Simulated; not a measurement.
What HF and r²SCAN cost for C3H5Sn

C3H5Sn (SMILES [CH]1=[Sn-][CH2]C1) has 9 atoms, and is taken here with a charge of −1 and with spin multiplicity 1. A run at the r²SCAN-D4/def2-SVPD level (132 basis functions) took 1.6 s, on 2 threads of an Intel Xeon Platinum 8375C (Ice Lake).

Neighbour distances: Sn–C 2.04 to 2.27 Å, C–C 1.49 to 1.53 Å, C–H 1.10 to 1.11 Å. Single points, computed with an electronic-structure code. Hardware for each run: 2 threads of an Intel Xeon Platinum 8375C (Ice Lake).

Method     Basis                      Energy (hartree)  Wall time  Notes
r²SCAN-D4  def2-SVPD (132 functions)  −331.50292        1.6 s      no search from other starts; core potential
HF         STO-3G (47 functions)      −6078.16893       0.50 s

No ratio is drawn from the two times, since the runs differ in settings.

The r²SCAN-D4/def2-SVPD run was launched with:
    dft run input.yaml --threads 2 --pin off --max-ram 4350MiB --events-out events.jsonl --progress --plain --runs-dir runs

Times are wall-clock times, each measured once on a host shared with other jobs, which makes it rough. The program was a development build of December 2026, and later builds may differ in speed. Unless noted, its times include a search for a lower state from other starts. Results belong to these settings; their convergence is not shown here.
